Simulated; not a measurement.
# How long does PBE0 take for Li6Al?

Li6Al has 7 atoms, and is taken here with a charge of −1 and with spin multiplicity 3, which need not be its ground state. A run at the PBE0-D4/def2-TZVPD level (145 basis functions) took 9.0 s, on 4 threads of an Arm Neoverse V2. Every run below took under a minute.

Neighbour distances: Li–Al 2.59 to 2.65 Å, Li–Li 2.97 to 3.18 Å. Single points, computed with an electronic-structure code. Settings: def2-TZVPD (145 functions); unrestricted; no search from other starts. Each run used 4 threads of an Arm Neoverse V2.
- PBE-D4 (started from an earlier run): 5.5 s; energy −287.32360 hartree
- r²SCAN-D4 (started from an earlier run): 15 s; energy −287.52759 hartree
- PBE0-D4: 9.0 s; energy −287.36391 hartree

No ratio to PBE-D4 is drawn for r²SCAN-D4 or PBE0-D4, because of different settings or a start from an earlier run. The highest filled level lies above zero in at least one run, where the extra charge is then held only by the finite basis.

The PBE0-D4 run was launched with `dft run in.yaml --threads 4 --pin off --events-out ev --progress --plain --max-ram 3916MiB`.

Each time is the wall time of a single run on a host shared with other jobs, which makes it rough. The program was a development build of December 2026, and later builds may differ in speed. Results belong to these settings; their convergence is not shown here.
